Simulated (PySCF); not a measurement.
SmI2 at 2 levels of theory: results, times and hardware

SmI2 has 3 atoms, and is taken here as neutral and with spin multiplicity 1. A run at the r²SCAN level (83 basis functions) took 7.2 s in PySCF, on 2 threads of an Intel Xeon Platinum 8259CL (Cascade Lake), building on an earlier run. Every run below took under ten seconds.

Neighbour distances: Sm–I 3.03 Å. Single points with forces, run with PySCF 2.14.0. Settings: Sm lcecp-0-SVP with ECP52, I def2-SVP with ECP28 (83 functions); density fitting; 6 f electrons in the core, outside the multiplicity; started from an earlier run. Each run used 2 threads of an Intel Xeon Platinum 8259CL (Cascade Lake).

Method  Energy (hartree)  HOMO–LUMO gap (eV)  Dipole (D)  Wall time
r²SCAN  −624.66072        3.66                2.15        7.2 s
HF      −621.97483        8.86                2.35        4.4 s

No cost ratio is given, because of a start from an earlier run.

The r²SCAN run was launched with:
    OMP_NUM_THREADS=2 python run.py

Times are wall-clock times, each measured once on a host shared with other jobs, which makes it rough. The results hold for the settings shown, and need not be converged.
